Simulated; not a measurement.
# BNH5: results and run times by method

BNH5 has 7 atoms, and is taken here as neutral and with spin multiplicity 2. A geometry optimisation at the PBE0-D4/def2-SVP level (53 basis functions) needed 23 s, on 1 thread of an Arm Neoverse V2. Every run below took under a minute.

Neighbour distances at the start: B–N 1.38 Å, N–H 1.01 to 1.02 Å, B–H 1.21 Å, H–H 0.72 Å. No bond of normal length joins BNH3 and H2, which come within 2.39 Å. Geometry optimisation, run with an electronic-structure code. Settings: def2-SVP (53 functions); unrestricted. PBE0-D4 took 23 s on 1 thread of an Arm Neoverse V2. Result: energy −82.36532 hartree, dipole 2.58 D.

Neighbour distances at the start: B–N 1.38 Å, N–H 1.02 Å, B–H 1.20 Å, H–H 0.71 Å. No bond of normal length joins BNH3 and H2, which come within 2.39 Å. Geometry optimisation, computed with an electronic-structure code. Settings: def2-mTZVP (53 functions); unrestricted. PBE-D4 took 11 s on 1 thread of an Arm Neoverse V2. Result: energy −82.43702 hartree, dipole 2.46 D.

The PBE0-D4/def2-SVP run was launched with `dft run input.yaml --threads 1 --pin off --max-ram 2048MiB --backend cpu --events-out ev --progress --plain --runs-dir out`.

Times are wall-clock times, each measured once on a host shared with other jobs, which makes it rough. The program was a development build of December 2026, and later builds may differ in speed. Unless noted, its times include a search for a lower state from other starts. The results hold for the settings shown, and need not be converged.
